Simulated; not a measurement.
# What PBE and HSE06 cost for Mo18S36O

The system is a supercell of composition Mo18S36O. A run at the HSE06 level (55 atoms, 1×1×1 shifted k mesh) took 12 s, on one NVIDIA H100 GPU and 2 threads of an AMD EPYC 7R13 (Zen 3), building on an earlier run.

Cell: 55 atoms, edges of 9.367, 9.367 and 12.083 Å, angles of 90°, 90° and 120°, 16.69 Å³ per atom. Single points with forces, computed with an electronic-structure code. Settings: a 1×1×1 shifted k mesh; no spin polarisation. Hardware for each run: one NVIDIA H100 GPU and 2 threads of an AMD EPYC 7R13 (Zen 3).

| Method | Basis | Gap (eV) | Largest force (eV/Å) | Wall time | Notes |
| --- | --- | --- | --- | --- | --- |
| PBE | PAW (an earlier set), 550 eV | 1.55 | 0.007 | 2.2 s |  |
| r²SCAN | PAW (an earlier set), 500 eV | 1.68 | 0.811 | 2.4 s |  |
| HSE06 | PAW (an earlier set), 420 eV | 2.19 | 1.251 | 12 s | started from an earlier run; also populations and analysis of states |

No ratio to PBE is drawn for r²SCAN or HSE06, since the runs differ in settings.

Times are wall-clock times, each measured once on a shared host, where other jobs can slow it. Other jobs may have used the GPU too. The program was a development build of December 2026, and later builds may differ in speed. Gaps lie between the cell's highest filled and lowest empty level on the k mesh. The 1×1×1 mesh is coarse, and a denser one would cost more. The results hold for the settings shown, and need not be converged.
